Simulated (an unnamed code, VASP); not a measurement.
# The cost of calculations on ZnSO4

The system is a crystal of composition ZnSO4. A run at the HSE06 level (6 atoms, 4×4×4 k mesh) finished in 68 s in the unnamed code, on one NVIDIA H100 GPU and 2 threads of an AMD EPYC 7R13 (Zen 3).

Cell: 6 atoms, space group F-43m, edges of 5.477 Å, angles of 60°, 19.36 Å³ per atom. Single points with forces and stress, run with the unnamed code. Settings: no spin polarisation.

| Method | Basis | k mesh | Gap (eV) | Pressure (GPa) | Largest force (eV/Å) | Wall time | Hardware | Notes |
| --- | --- | --- | --- | --- | --- | --- | --- | --- |
| PBE | PAW, 420 eV | 6×6×6 | 4.70 | 5.7 | 1.241 | 5.3 s | 2 threads, Intel Xeon at 2.7 GHz |  |
| r²SCAN | PAW, 500 eV | 6×6×6 | 5.43 | 2.5 | 0.693 | 36 s | 1 thread, Intel Xeon at 2.3 GHz | also bands on a path |
| HSE06 | PAW, 420 eV | 4×4×4 | 6.64 | 2.1 | 0.176 | 68 s | 1 × NVIDIA H100 + 2 threads, AMD EPYC 7R13 (Zen 3) | also bands on a path |
| PBE0 | PAW, 420 eV | 4×4×4 | 7.41 | 2.0 | 0.172 | 61 s | 1 × NVIDIA H100 + 2 threads, AMD EPYC 7R13 (Zen 3) | also bands on a path |

No ratio to PBE is drawn for r²SCAN, HSE06 or PBE0, since the runs differ in hardware and settings.

The cell is the same as above. Single points with forces and stress, computed with VASP 6.6.1. Settings: plane waves to 520 eV with PAW (O, S, Zn); no spin polarisation.

| Method | k mesh | Gap (eV) | Pressure (GPa) | Largest force (eV/Å) | Notes |
| --- | --- | --- | --- | --- | --- |
| PBE | 6×6×6 | 4.69 | 4.7 | 0.806 |  |
| LAK | 6×6×6 | 5.30 | 2.3 | 0.134 | also fields on a grid |
| PBE0 | 4×4×4 | 7.41 | 0.7 | 0.411 | also fields on a grid |

From PBE to LAK the gap goes from 4.69 to 5.30 eV.

Each step of the PBE0 (VASP) run was launched with `mpirun -np 4 vasp_std > vasp.out`.

Times are wall-clock times, each measured once on a host shared with other jobs, which makes it rough. Other jobs may have used the GPU too. The times of the unnamed code are those of a development build of December 2026. Gaps are read on the k mesh, which can miss the band edges. The results hold for the settings shown, and need not be converged.
